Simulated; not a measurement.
How long does PBE0 take for C8H11IS?

C8H11IS has 21 atoms, and is taken here with a charge of −1 and with spin multiplicity 2. A run at the PBE0-D4/def2-TZVP level (401 basis functions) finished in 80 s, on 4 threads of an Arm Neoverse V2. Every run below took under five minutes.

Neighbour distances: C–S 1.80 to 1.82 Å, C–C 1.39 to 1.40 Å, C–H 1.09 to 1.10 Å. No bond of normal length joins C8H11S and I, which come within 2.78 Å. Single points, run with an electronic-structure code. Settings: def2-TZVP (401 functions); unrestricted; no search from other starts; core potential. Each one ran with 4 threads of an Arm Neoverse V2.

Method   Energy (hartree)  Wall time  Notes
PBE-D4   −1006.91332       16 s       started from an earlier run
PBE0-D4  −1007.00324       80 s
ωB97X-V  −1007.31904       3.4 min    started from an earlier run

No ratio to PBE-D4 is drawn for PBE0-D4 or ωB97X-V, because of different settings or a start from an earlier run. The highest filled level lies above zero in at least one run, where the extra charge is then held only by the finite basis.

The PBE0-D4 run was launched with:
    dft run in.yaml --threads 4 --pin off --events-out ev --progress --plain --max-ram 9574MiB

Each time is the wall time of a single run on a shared host, where other jobs can slow it. The program was a development build of December 2026, and later builds may differ in speed. Results belong to these settings; their convergence is not shown here.
